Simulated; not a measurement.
# AlGeH5O at 2 levels of theory: results, times and hardware

AlGeH5O (SMILES [AlH2][O][GeH3]) has 8 atoms, and is taken here as neutral and with spin multiplicity 3, which need not be its ground state. A run at the PBE0/def2-TZVPD level (182 basis functions) finished in 13 s, on 2 threads of an Arm Neoverse V1. Every run below took under a minute.

Neighbour distances: Ge–O 1.76 Å, Al–O 1.70 Å, Ge–H 1.54 Å, Al–H 1.58 to 1.59 Å. Single point, computed with an electronic-structure code. Settings: def2-TZVPD (182 functions); unrestricted. PBE0 took 13 s on 2 threads of an Arm Neoverse V1. Result: energy −2397.09906 hartree.

Another geometry was used too. Neighbour distances: Ge–O 1.76 Å, Al–O 1.66 Å, Ge–H 1.50 Å, Al–H 1.53 Å. Single point, computed with an electronic-structure code. Settings: def2-SVP (89 functions); unrestricted; no search from other starts. r²SCAN-D4 took 3.3 s on 2 threads of an Arm Neoverse V1. Result: energy −2397.05168 hartree.

The PBE0/def2-TZVPD run was launched with `dft run input.yaml --threads 2 --pin off --max-ram 4350MiB --events-out events.jsonl --progress --plain --runs-dir runs`.

Times are wall-clock times, each measured once on a shared host, where other jobs can slow it. The times of the program are those of a development build of December 2026. Unless noted, its times include a search for a lower state from other starts. Results belong to these settings; their convergence is not shown here.
